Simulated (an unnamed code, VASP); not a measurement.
# How long does r²SCAN take for Mg2SiSe4?

The system is a crystal of composition Mg2SiSe4. A relaxation of cell and atoms at the r²SCAN+rVV10 level (7 atoms, 6×6×6 k mesh) took 1.7 h in VASP, with 1 MPI rank on an Intel Xeon.

Starting cell: 7 atoms, space group I-42m, edges of 6.556 Å, angles of 124.2°, 124.2° and 82.8°, 26.41 Å³ per atom. Relaxation of cell and atoms, computed with VASP 6.6.1. Settings: plane waves to 660 eV with PAW (Mg, Se, Si); a 6×6×6 k mesh; no spin polarisation. r²SCAN+rVV10 took 1.7 h with 1 MPI rank on an Intel Xeon. Result: relaxed volume 26.51 Å³/atom, gap 3.23 eV.

The time of r²SCAN+rVV10 includes a first relaxation with PBE, which took 16 min.

Starting cell: 7 atoms, space group P1, edges of 6.623, 6.601 and 6.658 Å, angles of 124.1°, 124.7° and 83.5°, 26.98 Å³ per atom. Relaxation of cell and atoms, computed with the unnamed code. Further output: fields on a grid. Settings: plane waves to 420 eV with PAW; a 4×4×4 k mesh; no spin polarisation; PBEsol. Result: relaxed volume 26.44 Å³/atom, gap 2.60 eV.

Each step of the r²SCAN+rVV10 run was launched with `mpirun -np 1 vasp_std > vasp.out`.

Each time is the wall time of a single run on a shared host, where other jobs can slow it. The unnamed code was a development build of December 2026. Gaps are read on the k mesh, which can miss the band edges. Results belong to these settings; their convergence is not shown here.
